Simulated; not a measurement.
# Timings for C4H13AlSi: PBE, CCSD(T) and more

C4H13AlSi has 19 atoms, and is taken here as neutral and with spin multiplicity 1. A run at the CCSD(T)/def2-SVP level (157 basis functions) needed 11 s, on one NVIDIA H100 GPU and 2 threads of an AMD EPYC 7R13 (Zen 3), building on an earlier run.

Neighbour distances include: Al–Si 2.48 Å, Al–C 1.98 Å, C–C 1.54 Å, Si–H 1.51 Å. Single points, computed with an electronic-structure code. Settings: no search from other starts. Each run used one NVIDIA H100 GPU and 2 threads of an AMD EPYC 7R13 (Zen 3).

| Method | Basis | Energy (hartree) | Correlation energy (hartree) | HOMO–LUMO gap (eV) | Dipole (D) | Wall time | Notes |
| --- | --- | --- | --- | --- | --- | --- | --- |
| PBE-D4 | def2-TZVP (276 functions) | −691.72288 | – | 3.71 | 1.57 | 16 s | started from an earlier run; also forces |
| r²SCAN-D4 | def2-TZVP (276 functions) | −692.07812 | – | 4.15 | – | 14 s | started from an earlier run |
| HF | 6-31G (88 functions) | −689.72800 | – | 10.84 | – | 10 s |  |
| LC-ωPBE | def2-TZVP (276 functions) | −691.96596 | – | 10.14 | – | 15 s | started from an earlier run |
| PBE0-D4 | def2-TZVP (276 functions) | −691.80792 | – | 5.55 | – | 16 s | started from an earlier run |
| ωB97X-V | def2-TZVP (276 functions) | −692.10639 | – | 9.67 | – | 14 s | started from an earlier run |
| MP2 | def2-TZVP (276 functions) | −690.83197 | −0.88073 | – | – | 13 s | 14 frozen orbitals; started from an earlier run |
| RPA@PBE | def2-TZVP (276 functions) | −691.44836 | −1.56411 | – | – | 15 s | 14 frozen orbitals; started from an earlier run |
| CCSD(T) | def2-SVP (157 functions) | −690.46647 | −0.86630 | – | – | 11 s | 14 frozen orbitals; started from an earlier run |

No ratio to PBE-D4/def2-TZVP is drawn for the higher levels, since the runs differ in settings. A busy host probably lengthened these runs.

The CCSD(T)/def2-SVP run was launched with `dft run in.yaml --threads 2 --pin off --events-out ev --progress --plain --max-ram 32768MiB --backend cuda --devices 0, --max-vram 18GiB`.

Times are wall-clock times, each measured once on a shared host, where other jobs can slow it. Other jobs may have used the GPU too. The times of the program are those of a development build of December 2026. Results belong to these settings; their convergence is not shown here.
